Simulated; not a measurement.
# AlSiH4O2Br: results and run times by method

AlSiH4O2Br (SMILES O[SiH](Br)[O][AlH2]) has 9 atoms, and is taken here as neutral and with spin multiplicity 1. A run at the CCSD(T)/def2-TZVPP level (250 basis functions) took 3.4 min, on 4 threads of an Arm Neoverse V1. Every run below took under five minutes.

Neighbour distances include: Si–Br 2.23 Å, Si–O 1.60 to 1.63 Å, Al–O 1.69 Å, Si–H 1.47 Å. Single points, computed with an electronic-structure code. Each one ran with 4 threads of an Arm Neoverse V1.

| Method | Basis | Energy (hartree) | Correlation energy (hartree) | HOMO–LUMO gap (eV) | Dipole (D) | Wall time | Notes |
| --- | --- | --- | --- | --- | --- | --- | --- |
| PBE-D4 | def2-TZVPP (250 functions) | −3258.38346 | – | 4.93 | 1.68 | 2.8 s | also forces |
| r²SCAN-D4 | def2-TZVPP (250 functions) | −3259.08294 | – | 5.66 | 1.71 | 5.5 s | also forces |
| B3LYP-D4 | def2-TZVPP (250 functions) | −3259.30925 | – | 6.55 | 1.72 | 6.0 s | also forces |
| PBE0-D4 | def2-TZVPP (250 functions) | −3258.52773 | – | 7.05 | – | 3.8 s |  |
| ωB97X-V | def2-TZVPP (250 functions) | −3258.84911 | – | 11.33 | – | 10 s |  |
| B2PLYP | def2-TZVPP (250 functions) | −3258.50992 | – | – | – | 6.5 s | 21 frozen orbitals |
| MP2 | def2-QZVPP (463 functions) | −3257.02212 | −1.31549 | – | – | 23 s | 21 frozen orbitals |
| CCSD(T) | def2-TZVPP (250 functions) | −3256.63662 | −1.00410 | – | – | 3.4 min | 21 frozen orbitals |

At the same numerical settings on the same kind of machine, r²SCAN-D4/def2-TZVPP took about 2.0 times as long as PBE-D4/def2-TZVPP, and B3LYP-D4/def2-TZVPP about 2.1 times. No ratio to PBE-D4/def2-TZVPP is drawn for the other higher levels, since the runs differ in settings.

The CCSD(T)/def2-TZVPP run was launched with `dft run in.yaml --threads 4 --pin off --events-out ev --progress --plain --max-ram 10444MiB`.

Times are wall-clock times, each measured once on a shared host, where other jobs can slow it. The program was a development build of December 2026, and later builds may differ in speed. Unless noted, its times include a search for a lower state from other starts. The results hold for the settings shown, and need not be converged.
